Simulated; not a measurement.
# Timings for Nb2Si: PBEsol and r²SCAN

The system is a crystal of composition Nb2Si. A relaxation of cell and atoms at the r²SCAN level (12 atoms, 8×6×6 k mesh) needed 2.5 min, on 2 threads of an Arm Neoverse V2. Every run below took under five minutes.

Starting cell: 12 atoms, space group I4/mcm, edges of 5.111, 6.186 and 6.186 Å, angles of 90°, 16.30 Å³ per atom. Relaxation of cell and atoms, computed with an electronic-structure code. Settings: plane waves to 500 eV with PAW; an 8×6×6 k mesh; no spin polarisation. r²SCAN took 2.5 min on 2 threads of an Arm Neoverse V2. Result: relaxed volume 16.30 Å³/atom, no gap.

Starting cell: 12 atoms, space group I4/mcm, edges of 5.099, 6.134 and 6.134 Å, angles of 90°, 15.99 Å³ per atom. Relaxation of cell and atoms, computed with an electronic-structure code. Settings: plane waves to 420 eV with PAW; an 8×6×6 k mesh; no spin polarisation. PBEsol took 96 s on 2 threads of an Arm Neoverse V2. Result: relaxed volume 15.99 Å³/atom, no gap.

The r²SCAN run was launched with `dft run input.yaml --threads 2 --pin off --max-ram 5120MiB --backend cpu --events-out ev --progress --plain --runs-dir out`.

Times are wall-clock times, each measured once on a host shared with other jobs, which makes it rough. The program was a development build of December 2026, and later builds may differ in speed. The results hold for the settings shown, and need not be converged.
